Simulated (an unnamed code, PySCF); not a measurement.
What B97-D and G₀W₀@PBE cost for C3H4ClF

C3H4ClF (SMILES FC1CC1Cl) has 9 atoms, and is taken here as neutral and with spin multiplicity 1. A run at the G₀W₀@PBE/cc-pVDZ level (94 basis functions) finished in 6.3 s in PySCF, on 1 thread of an Arm Neoverse V2.

Neighbour distances: C–Cl 1.76 Å, C–F 1.36 Å, C–C 1.50 Å, C–H 1.08 Å. TDDFT calculations with polarisability, computed with PySCF 2.14.0 (with in-house routines). Settings: density fitting. Each one ran with 1 thread of an Arm Neoverse V2.

Method  Basis                      Lowest singlet excitation (eV)  HOMO–LUMO gap (eV)  Wall time  Notes
B97-D   def2-SVP (94 functions)    6.49                            6.19                5.5 s      1 singlet and 5 triplets; Tamm–Dancoff
B97-2   MINI (33 functions)        7.16                            8.60                1.2 s      1 singlet and 2 triplets; Tamm–Dancoff
PBE0    def2-SVPD (142 functions)  6.63                            8.24                9.8 s      6 singlets and 2 triplets; also fields on a grid

No ratio to B97-D/def2-SVP is drawn for B97-2/MINI or PBE0/def2-SVPD, since the runs differ in settings.

Neighbour distances: C–Cl 1.76 Å, C–F 1.36 Å, C–C 1.50 Å, C–H 1.08 Å. Single point, computed with PySCF 2.14.0. Settings: cc-pVDZ (94 functions). G₀W₀@PBE took 6.3 s on 1 thread of an Arm Neoverse V2. Result: HOMO–LUMO gap 12.81 eV.

The GW gap is that between quasiparticle levels.

Another geometry was used too. Neighbour distances: C–Cl 1.75 Å, C–F 1.36 Å, C–C 1.49 to 1.50 Å, C–H 1.08 Å. Single point, computed with the unnamed code. Settings: def2-SVP (94 functions); no search from other starts; r²SCAN-D4. Result: energy −676.27305 hartree.

The G₀W₀@PBE/cc-pVDZ run was launched with:
    OMP_NUM_THREADS=1 python job.py

Times are wall-clock times, each measured once on a shared host, where other jobs can slow it. Results belong to these settings; their convergence is not shown here.
